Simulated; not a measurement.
# What HF and r²SCAN cost for InGeSiH2

InGeSiH2 has 5 atoms, and is taken here as neutral and with spin multiplicity 2. A run at the r²SCAN-D4/def2-SVP level (86 basis functions) finished in 8.4 s, on 1 thread of an Arm Neoverse V1.

Neighbour distances: In–Si 2.91 Å, Ge–Si 2.38 Å, Ge–H 1.59 Å. No bond of normal length joins InGeSiH and H, which come within 2.22 Å. Single points, run with an electronic-structure code. Settings: unrestricted. Each run used 1 thread of an Arm Neoverse V1.
- r²SCAN-D4 (def2-SVP, 86 functions; no search from other starts; core potential): 8.4 s; energy −2557.40493 hartree
- HF (STO-3G, 56 functions): 14 s; energy −8021.14296 hartree

No ratio is drawn from the two times, since the runs differ in settings. ⟨S²⟩ of the unrestricted determinant reaches 1.00, against 0.75 for a pure spin state.

The r²SCAN-D4/def2-SVP run was launched with `dft run input.yaml --threads 1 --pin off --max-ram 2610MiB --events-out events.jsonl --progress --plain --runs-dir runs`.

Times are wall-clock times, each measured once on a shared host, where other jobs can slow it. The program was a development build of December 2026, and later builds may differ in speed. Unless noted, its times include a search for a lower state from other starts. The results hold for the settings shown, and need not be converged.
